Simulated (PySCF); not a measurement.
# Timings for C9H8F2O: HCTH407 and mPW1PW91

C9H8F2O (SMILES CC(=O)C=CC#CC=CC(F)F) has 20 atoms, and is taken here as neutral and with spin multiplicity 1. An NMR calculation at the mPW1PW91/pcSseg-1 level (244 basis functions) finished in 43 s in PySCF, on 1 thread of an Intel Xeon Platinum 8581C (Emerald Rapids). Every run below took under a minute.

Neighbour distances: C–F 1.36 Å, C–O 1.21 Å, C–C 1.21 to 1.51 Å, C–H 1.08 to 1.10 Å. NMR calculations, run with PySCF 2.14.0 (with in-house routines). Settings: pcSseg-1 (244 functions); density fitting. Hardware for each run: 1 thread of an Intel Xeon Platinum 8581C (Emerald Rapids).

| Method | Mean C shielding (ppm) | Mean H shielding (ppm) | HOMO–LUMO gap (eV) | Wall time | Notes |
| --- | --- | --- | --- | --- | --- |
| HCTH407 | 63.1 | 26.50 | 2.32 | 41 s | continuum solvent, dichloromethane |
| mPW1PW91 | 61.5 | 26.47 | 4.47 | 43 s | continuum solvent, water |

No cost ratio is given, since the runs differ in settings.

Each time is the wall time of a single run on a host shared with other jobs, which makes it rough. Results belong to these settings; their convergence is not shown here.
